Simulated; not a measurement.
# PtSi31C32 at 2 levels of theory: results, times and hardware

The system is a supercell of composition PtSi31C32 with a charge of −1 per cell. A run at the HSE06 level (64 atoms, 1×1×1 shifted k mesh) took 15 s, on one NVIDIA GB200 GPU and 8 threads of an Arm Neoverse V2.

Cell: 64 atoms, edges of 8.714 Å, angles of 90°, 10.34 Å³ per atom. Single point with forces, populations and analysis of states, run with an electronic-structure code. Settings: plane waves to 420 eV with PAW; a 1×1×1 shifted k mesh; spin-polarised; symmetry off. HSE06 took 15 s on one NVIDIA GB200 GPU and 8 threads of an Arm Neoverse V2. Result: largest force 0.202 eV/Å.

At one k point in this cell, the results of HSE06 may be off.

Starting cell: 64 atoms, edges of 8.714 Å, angles of 90°, 10.34 Å³ per atom. Its atoms' positions may differ from those above. Relaxation of the atoms, run with an electronic-structure code. Further output: populations. Settings: plane waves to 420 eV with PAW; a 1×1×1 shifted k mesh; spin-polarised; symmetry off. PBEsol took 6.2 s on one NVIDIA GB200 GPU and 8 threads of an Arm Neoverse V2. Result: gap 0.11 eV, net moment 2.99 μB.

The HSE06 run was launched with `dft run in.yaml --threads 8 --pin off --max-ram 118750MiB --runs-dir r --events-out ev --progress --plain --backend cuda --devices 0, --max-vram 170GiB`.

Each time is the wall time of a single run on a shared host, where other jobs can slow it. Other jobs may have used the GPU too. The program was a development build of December 2026, and later builds may differ in speed. With spin, its times can include a search for a lower state. Gaps lie between the cell's highest filled and lowest empty level on the k mesh. The 1×1×1 mesh is coarse, and a denser one would cost more. Results belong to these settings; their convergence is not shown here.
